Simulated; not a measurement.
The cost of calculations on AlBH2Cl2

AlBH2Cl2 has 6 atoms, and is taken here as neutral and with spin multiplicity 1. A run at the CCSD(T)/def2-TZVPP level (185 basis functions) finished in 48 s, on 2 threads of an Arm Neoverse V1. Every run below took under a minute.

Neighbour distances: B–Cl 1.72 to 1.75 Å, Al–H 1.67 Å, B–H 1.19 Å. No bond of normal length joins BHCl2 and AlH, which come within 2.99 Å. Single points, run with an electronic-structure code. Settings: def2-TZVPP (185 functions). Each one ran with 2 threads of an Arm Neoverse V1.

Method     Energy (hartree)  Correlation energy (hartree)  HOMO–LUMO gap (eV)  Wall time  Notes
PBE-D4     −1188.38738       –                             –                   2.8 s
r²SCAN-D4  −1188.82771       –                             –                   6.0 s
B3LYP-D4   −1189.00976       –                             –                   3.2 s
PBE0-D4    −1188.48838       –                             3.40                3.7 s
ωB97M-V    −1188.86641       –                             –                   11 s
CCSD(T)    −1187.45676       −0.62748                      –                   48 s       16 frozen orbitals

On like hardware and at like settings, r²SCAN-D4 took about 2.1 times as long as PBE-D4, ωB97M-V about 3.7 times and CCSD(T) about 17 times.

The CCSD(T) run was launched with:
    dft run in.yaml --threads 2 --pin off --events-out ev --progress --plain --max-ram 4352MiB

Times are wall-clock times, each measured once on a shared host, where other jobs can slow it. The program was a development build of December 2026, and later builds may differ in speed. Unless noted, its times include a search for a lower state from other starts. Results belong to these settings; their convergence is not shown here.
